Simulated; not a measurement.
# C3H4BrNSSi: results and run times by method

C3H4BrNSSi (SMILES [SiH3]c1csc(Br)n1) has 11 atoms, and is taken here as neutral and with spin multiplicity 1. A run at the CCSD(T)/def2-SVP level (144 basis functions) finished in 63 s, on 2 threads of an Arm Neoverse V1.

Neighbour distances include: C–Br 1.87 Å, C–S 1.72 to 1.74 Å, Si–C 1.88 Å, C–N 1.29 to 1.38 Å. Single points, run with an electronic-structure code. Each one ran with 2 threads of an Arm Neoverse V1.

| Method | Basis | Energy (hartree) | Correlation energy (hartree) | Wall time | Notes |
| --- | --- | --- | --- | --- | --- |
| MP2 | def2-TZVPP (312 functions) | −3430.56218 | −1.24421 | 23 s | 23 frozen orbitals |
| CCSD(T) | def2-SVP (144 functions) | −3429.65810 | −1.09378 | 63 s | 23 frozen orbitals |

No cost ratio is given, since the runs differ in settings.

Another geometry was used too. Neighbour distances include: C–Br 1.86 Å, C–S 1.72 to 1.75 Å, Si–C 1.88 Å, C–N 1.28 to 1.36 Å. Single point, computed with an electronic-structure code. Settings: def2-SVP (144 functions); no search from other starts. r²SCAN-D4 took 4.5 s on 2 threads of an Arm Neoverse V1. Result: energy −3432.49027 hartree, HOMO–LUMO gap 4.44 eV.

The CCSD(T)/def2-SVP run was launched with `dft run input.yaml --threads 2 --pin off --max-ram 5220MiB --events-out events.jsonl --progress --plain --runs-dir runs`.

Times are wall-clock times, each measured once on a shared host, where other jobs can slow it. The times of the program are those of a development build of December 2026. Unless noted, its times include a search for a lower state from other starts. Results belong to these settings; their convergence is not shown here.
